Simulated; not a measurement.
# How long does PBE0 take for CH6AsCuO?

CH6AsCuO has 10 atoms, and is taken here with a charge of −1 and with spin multiplicity 2. A run at the PBE0-D4/def2-TZVPD level (233 basis functions) took 45 s, on 4 threads of an Arm Neoverse N1, building on an earlier run. Every run below took under a minute.

Neighbour distances include: Cu–As 2.22 Å, Cu–O 1.77 Å, C–O 1.38 Å, As–H 1.51 Å. Single points, computed with an electronic-structure code. Settings: def2-TZVPD (233 functions); unrestricted; no search from other starts; started from an earlier run. Each one ran with 4 threads of an Arm Neoverse N1.
- PBE-D4: 17 s; energy −3992.67022 hartree
- r²SCAN-D4: 57 s; energy −3993.29338 hartree
- PBE0-D4: 45 s; energy −3992.72512 hartree

No ratio to PBE-D4 is drawn for r²SCAN-D4 or PBE0-D4, because of a start from an earlier run. The highest filled level lies above zero in at least one run, where the extra charge is then held only by the finite basis.

The PBE0-D4 run was launched with `dft run in.yaml --threads 4 --pin off --events-out ev --progress --plain --max-ram 3916MiB`.

Each time is the wall time of a single run on a host shared with other jobs, which makes it rough. The times of the program are those of a development build of December 2026. Results belong to these settings; their convergence is not shown here.
